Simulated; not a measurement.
# GaSi47C48H at 3 levels of theory: results, times and hardware

The system is a supercell of composition GaSi47C48H with a charge of +1 per cell. A run at the HSE06 level (97 atoms, 1×1×1 shifted k mesh) finished in 3.2 min, on 8 threads of an Intel Xeon 6975P-C (Granite Rapids), building on an earlier run. Every run below took under five minutes.

Cell: 97 atoms, edges of 10.718, 10.718 and 10.129 Å, angles of 90°, 90° and 120°, 10.39 Å³ per atom. Single points with forces, run with an electronic-structure code. Settings: spin-polarised; total moment held. Hardware for each run: 8 threads of an Intel Xeon 6975P-C (Granite Rapids).
- PBE (plane waves to 420 eV with PAW (an earlier set); 2×2×2 shifted mesh; started from an earlier run; also populations, field gradients and analysis of states): 44 s; gap 0.03 eV, largest force 0.146 eV/Å, net moment 1.00 μB
- r²SCAN (plane waves to 500 eV with PAW (an earlier set); 1×1×1 shifted mesh): 22 s; gap 0.11 eV, largest force 0.399 eV/Å, net moment 1.00 μB
- HSE06 (plane waves to 420 eV with PAW (an earlier set); 1×1×1 shifted mesh; started from an earlier run; also populations, field gradients and analysis of states): 3.2 min; largest force 0.271 eV/Å

No ratio to PBE is drawn for r²SCAN or HSE06, since the runs differ in settings. At one k point in this cell, the results of HSE06 may be off.

The HSE06 run was launched with `dft run input.yaml --threads 8 --pin off --max-ram 19783MiB --backend cpu --events-out ev --progress --plain --runs-dir out`.

Times are wall-clock times, each measured once on a host shared with other jobs, which makes it rough. The times of the program are those of a development build of December 2026. With spin, its times can include a search for a lower state. Gaps lie between the cell's highest filled and lowest empty level on the k mesh. Results belong to these settings; their convergence is not shown here.
